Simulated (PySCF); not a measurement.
# The cost of calculations on C13H9FO

C13H9FO (SMILES O=C(F)c1ccccc1-c1ccccc1) has 24 atoms, and is taken here as neutral and with spin multiplicity 1. An NMR calculation at the PBE0/pcSseg-2 level (666 basis functions) took 74 s in PySCF, on 2 threads of an Intel Xeon 6975P-C (Granite Rapids).

Neighbour distances: C–F 1.35 Å, C–O 1.18 Å, C–C 1.39 to 1.48 Å, C–H 1.09 Å. NMR calculations, computed with PySCF 2.14.0 (with in-house routines). Settings: pcSseg-2 (666 functions); density fitting. Hardware for each run: 2 threads of an Intel Xeon 6975P-C (Granite Rapids).

| Method | Mean C shielding (ppm) | Mean H shielding (ppm) | HOMO–LUMO gap (eV) | Wall time |
| --- | --- | --- | --- | --- |
| KT3 | 49.3 | 23.91 | 3.32 | 46 s |
| PBE0 | 40.3 | 23.49 | 5.04 | 74 s |

No ratio is drawn from the two times, since the runs differ in settings.

Each time is the wall time of a single run on a shared host, where other jobs can slow it. The results hold for the settings shown, and need not be converged.
